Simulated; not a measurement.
# What PBE and B3LYP cost for BH2ClF

BH2ClF has 5 atoms, and is taken here as neutral and with spin multiplicity 2. A geometry optimisation at the B3LYP-D4/def2-SVP level (56 basis functions) took 18 s, on 2 threads of an Arm Neoverse V1. Every run below took under a minute.

Neighbour distances at the start: B–Cl 1.82 Å, B–H 1.20 Å. No bond of normal length joins BH2Cl and F, which come within 2.70 Å. Geometry optimisation, run with an electronic-structure code. Settings: def2-SVP (56 functions); unrestricted. B3LYP-D4 took 18 s on 2 threads of an Arm Neoverse V1. Result: energy −585.76563 hartree, dipole 1.04 D.

Neighbour distances at the start: B–Cl 1.82 Å, B–H 1.21 Å. No bond of normal length joins BH2Cl and F, which come within 2.68 Å. Geometry optimisation, computed with an electronic-structure code. Settings: def2-SVP (56 functions); unrestricted. PBE took 16 s on 1 thread of an Arm Neoverse V2. Result: energy −585.42492 hartree, dipole 2.69 D.

The B3LYP-D4 run was launched with `dft run input.yaml --threads 2 --pin off --max-ram 3072MiB --backend cpu --events-out ev --progress --plain --runs-dir out`.

Each time is the wall time of a single run on a shared host, where other jobs can slow it. The times of the program are those of a development build of December 2026. Unless noted, its times include a search for a lower state from other starts. Results belong to these settings; their convergence is not shown here.
